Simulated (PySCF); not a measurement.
# C10H10N4O5 at 3 levels of theory: results, times and hardware

C10H10N4O5 (SMILES O=C(NNc1ccc([N+](=O)[O-])cc1[N+](=O)[O-])C1CC1) has 29 atoms, and is taken here as neutral and with spin multiplicity 1. An NMR calculation at the B3LYP/pcSseg-1 level (373 basis functions) needed 6.4 min in PySCF, on 1 thread of an Intel Xeon Platinum 8259CL (Cascade Lake). Every run below took under ten minutes.

Neighbour distances include: N–O 1.21 to 1.23 Å, C–O 1.21 Å, N–N 1.38 Å, C–N 1.35 to 1.44 Å. NMR calculations, run with PySCF 2.14.0 (with in-house routines). Settings: pcSseg-1 (373 functions); density fitting. Each run used 1 thread of an Intel Xeon Platinum 8259CL (Cascade Lake).
- PBE: 9.7 min; mean C shielding 81.0 ppm, mean H shielding 26.84 ppm, HOMO–LUMO gap 2.56 eV
- B3LYP: 6.4 min; mean C shielding 77.7 ppm, mean H shielding 27.00 ppm, HOMO–LUMO gap 4.01 eV
- PBE0: 5.7 min; mean C shielding 83.5 ppm, mean H shielding 26.84 ppm, HOMO–LUMO gap 4.39 eV

No ratio to PBE is drawn for B3LYP or PBE0, because of possibly different loads on the hosts. A busy host probably lengthened the runs of PBE, B3LYP and PBE0.

Times are wall-clock times, each measured once on a shared host, where other jobs can slow it. The results hold for the settings shown, and need not be converged.
